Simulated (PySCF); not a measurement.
# The cost of calculations on C4H5Br

C4H5Br (SMILES CC1=CC1Br) has 10 atoms, and is taken here as neutral and with spin multiplicity 1. A run at the B2PLYP/def2-TZVP level (202 basis functions) needed 9.0 min in PySCF, on 1 thread of an Intel Xeon at 2.5 GHz (Skylake/Cascade Lake). Every run below took under ten minutes.

Neighbour distances: C–Br 1.99 Å, C–C 1.31 to 1.48 Å, C–H 1.06 to 1.09 Å. Single points, computed with PySCF 2.14.0. Each one ran with 1 thread of an Intel Xeon at 2.5 GHz (Skylake/Cascade Lake).

| Method | Basis | Energy (hartree) | HOMO–LUMO gap (eV) | Dipole (D) | Wall time | Notes |
| --- | --- | --- | --- | --- | --- | --- |
| BP86 | 6-311G** (146 functions) | −2729.78490 | 4.71 | 3.46 | 2.7 min | also forces |
| HF | def2-SVP (113 functions) | −2726.28256 | 13.68 | 3.54 | 39 s | also forces |
| B3LYP | 6-31G* (105 functions) | −2729.23570 | 6.71 | 3.61 | 1.9 min | Cartesian functions; also forces |
| PBE0 | def2-SVP (113 functions) | −2728.59896 | 6.95 | 3.32 | 1.7 min | also forces |
| B2PLYP | 6-31G (73 functions) | −2728.42146 | – | – | 44 s | 13 frozen orbitals |
| B2PLYP | def2-TZVP (202 functions) | −2729.03104 | – | – | 9.0 min | 13 frozen orbitals |

At the same numerical settings on the same kind of machine, PBE0/def2-SVP took about 2.7 times as long as HF/def2-SVP. No ratio to HF/def2-SVP is drawn for B3LYP/6-31G*, B2PLYP/6-31G or B2PLYP/def2-TZVP, since the runs differ in settings.

The B2PLYP/def2-TZVP run was launched with `OMP_NUM_THREADS=1 python run.py`.

Times are wall-clock times, each measured once on a host shared with other jobs, which makes it rough. Results belong to these settings; their convergence is not shown here.
